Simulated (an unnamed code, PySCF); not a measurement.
# The cost of calculations on C3HF5O

C3HF5O (SMILES FC1OC1(F)C(F)(F)F) has 10 atoms, and is taken here as neutral and with spin multiplicity 1. A run at the CCSD(T)/def2-SVP level (131 basis functions) took 9.5 s in the unnamed code, on 4 threads of an Intel Xeon 6975P-C (Granite Rapids).

Neighbour distances: C–F 1.33 Å, C–O 1.39 to 1.40 Å, C–C 1.45 to 1.52 Å, C–H 1.09 Å. Single points, computed with the unnamed code. Each run used 4 threads of an Intel Xeon 6975P-C (Granite Rapids).

| Method | Basis | Energy (hartree) | Correlation energy (hartree) | HOMO–LUMO gap (eV) | Dipole (D) | Wall time | Notes |
| --- | --- | --- | --- | --- | --- | --- | --- |
| LDA | def2-TZVPP (293 functions) | −684.92665 | – | 8.08 | – | 1.1 s |  |
| BLYP-D4 | def2-TZVPP (293 functions) | −689.55148 | – | 8.23 | – | 1.6 s |  |
| B97M-V | def2-TZVPP (293 functions) | −689.42445 | – | 9.14 | – | 6.0 s |  |
| r²SCAN-D4 | def2-TZVPP (293 functions) | −689.32772 | – | 8.92 | 1.66 | 3.4 s | also forces |
| BHLYP-D4 | def2-TZVPP (293 functions) | −689.33677 | – | 13.51 | – | 2.6 s |  |
| HSE06-D4 | def2-TZVPP (293 functions) | −688.91998 | – | 10.27 | – | 2.8 s |  |
| PBE0-D4 | def2-TZVPP (293 functions) | −688.94885 | – | 11.07 | – | 2.7 s |  |
| B2PLYP | def2-TZVPP (293 functions) | −689.21377 | – | – | – | 5.5 s | 9 frozen orbitals |
| MP2 | def2-TZVPP (293 functions) | −688.42880 | −1.93189 | – | – | 3.9 s | 9 frozen orbitals |
| RPA@PBE | def2-TZVPP (293 functions) | −689.27087 | −2.89009 | – | – | 6.0 s | 9 frozen orbitals |
| CCSD(T) | def2-SVP (131 functions) | −687.18679 | −1.53993 | – | – | 9.5 s | 9 frozen orbitals |

With matching settings and hardware, B2PLYP/def2-TZVPP took about 5.2 times as long as LDA/def2-TZVPP, MP2/def2-TZVPP about 3.7 times and RPA@PBE/def2-TZVPP about 5.7 times. No ratio to LDA/def2-TZVPP is drawn for r²SCAN-D4/def2-TZVPP or CCSD(T)/def2-SVP, since the runs differ in settings.

Another geometry was used too. Neighbour distances: C–F 1.33 to 1.35 Å, C–O 1.37 to 1.38 Å, C–C 1.47 to 1.53 Å, C–H 1.09 Å. NMR calculations, computed with PySCF 2.14.0 (with in-house routines). Settings: pcSseg-1 (158 functions); density fitting. Each one ran with 1 thread of an Arm Neoverse V1.

| Method | Mean C shielding (ppm) | Mean H shielding (ppm) | HOMO–LUMO gap (eV) | Notes |
| --- | --- | --- | --- | --- |
| PBE | 75.1 | 25.82 | 8.09 | continuum solvent, benzene |
| PBE0 | 84.0 | 26.15 | 10.87 | also field gradients |

The CCSD(T)/def2-SVP run was launched with `dft run in.yaml --threads 4 --pin off --events-out ev --progress --plain --max-ram 11315MiB`.

Each time is the wall time of a single run on a host shared with other jobs, which makes it rough. The times of the unnamed code are those of a development build of December 2026. Unless noted, its times include a search for a lower state from other starts. Results belong to these settings; their convergence is not shown here.
